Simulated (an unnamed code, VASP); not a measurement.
# How long does HSE06 take for AlP?

The system is a slab of composition AlP. A run at the HSE06 level (2 atoms, 6×6×1 k mesh) needed 22 s in the unnamed code, on 4 threads of an Arm Neoverse V1.

Cell: 2 atoms, edges of 3.918, 3.918 and 24.600 Å, angles of 90°, 90° and 120°. Single points with forces and stress, computed with the unnamed code. Settings: no spin polarisation.

| Method | Basis | k mesh | Gap (eV) | Wall time | Hardware | Notes |
| --- | --- | --- | --- | --- | --- | --- |
| PBE | PAW, 420 eV | 6×6×1 | 2.37 | 1.2 s | 4 threads, Arm Neoverse V1 |  |
| r²SCAN | PAW, 500 eV | 12×12×1 | 2.81 | 5.4 s | 4 threads, Arm Neoverse V2 | also bands on a path |
| HF | PAW, 420 eV | 6×6×1 | 8.01 | 28 s | 1 × NVIDIA H100 + 2 threads, AMD EPYC 7R13 (Zen 3) | also bands on a path |
| HSE06 | PAW, 420 eV | 6×6×1 | 3.22 | 22 s | 4 threads, Arm Neoverse V1 |  |
| PBE0 | PAW, 420 eV | 6×6×1 | 3.93 | 18 s | 1 × NVIDIA H100 + 2 threads, AMD EPYC 7R13 (Zen 3) | also bands on a path and fields on a grid |

On like hardware and at like settings, HSE06 took about 19 times as long as PBE. No ratio to PBE is drawn for r²SCAN or PBE0, since the runs differ in hardware and settings. The gap is 0.85 eV wider with HSE06 than with PBE.

Another structure of this composition, at the start: 2 atoms, edges of 3.940, 3.940 and 24.600 Å, angles of 90°, 90° and 120°. Relaxations of the atoms and part of the cell, run with the unnamed code. Settings: a 6×6×1 k mesh; no spin polarisation. Hardware for each run: one NVIDIA H100 GPU and 2 threads of an AMD EPYC 7R13 (Zen 3).

| Method | Basis | Gap (eV) | Wall time | Notes |
| --- | --- | --- | --- | --- |
| PBEsol | PAW, 420 eV | 2.28 | 9.1 s | also fields on a grid |
| r²SCAN | PAW, 500 eV | 2.81 | 42 s |  |

No cost ratio is given, since the runs differ in settings. A busy host probably lengthened the run of r²SCAN.

Cell: 2 atoms, edges of 3.918, 3.918 and 24.600 Å, angles of 90°, 90° and 120°. Single points with forces and stress, computed with VASP 6.6.1. Settings: a 6×6×1 k mesh; no spin polarisation.

| Method | Basis | Gap (eV) | Hardware | Notes |
| --- | --- | --- | --- | --- |
| PBE | PAW (Al, P), 400 eV | 2.38 | 1 MPI rank, Intel Xeon Platinum 8259CL (Cascade Lake) |  |
| r²SCAN | PAW (Al, P), 440 eV | 2.81 | 1 MPI rank, Intel Xeon |  |
| HF | PAW (Al, P), 400 eV | 7.73 | 1 MPI rank, Intel Xeon | also fields on a grid |
| HSE06 | PAW (Al, P), 400 eV | 3.22 | 1 MPI rank, Intel Xeon |  |

The gap is 0.84 eV wider with HSE06 than with PBE.

The HSE06 (unnamed code) run was launched with `dft run input.yaml --threads 4 --pin off --max-ram 4608MiB --backend cpu --events-out ev --progress --plain --runs-dir out`.

Times are wall-clock times, each measured once on a shared host, where other jobs can slow it. Other jobs may have used the GPU too. The unnamed code was a development build of December 2026, and later builds may differ in speed. Gaps lie between the cell's highest filled and lowest empty level on the k mesh. The results hold for the settings shown, and need not be converged.
